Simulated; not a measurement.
CH5AlB: results and run times by method

CH5AlB has 8 atoms, and is taken here as neutral and with spin multiplicity 2. A run at the CCSD(T)/def2-TZVPP level (174 basis functions) needed 52 s, on 2 threads of an Arm Neoverse V2.

Neighbour distances include: Al–C 2.14 Å, Al–B 2.22 Å, B–C 1.45 Å, Al–H 1.58 Å. Single points, computed with an electronic-structure code. Settings: def2-TZVPP (174 functions); unrestricted. Each run used 2 threads of an Arm Neoverse V2.

Method     Energy (hartree)  Correlation energy (hartree)  Wall time  Notes
PBE-D4     −308.09424        –                             2.5 s
r²SCAN-D4  −308.26545        –                             5.5 s
B3LYP-D4   −308.37507        –                             3.3 s
PBE0-D4    −308.13243        –                             3.0 s
ωB97M-V    −308.26588        –                             10 s
CCSD(T)    −307.72980        −0.40006                      52 s       7 frozen orbitals

No ratio to PBE-D4 is drawn for the higher levels, because of different settings or searches for a lower state.

The CCSD(T) run was launched with:
    dft run in.yaml --threads 2 --pin off --events-out ev --progress --plain --max-ram 4352MiB

Times are wall-clock times, each measured once on a host shared with other jobs, which makes it rough. The program was a development build of December 2026, and later builds may differ in speed. Unless noted, its times include a search for a lower state from other starts. The results hold for the settings shown, and need not be converged.
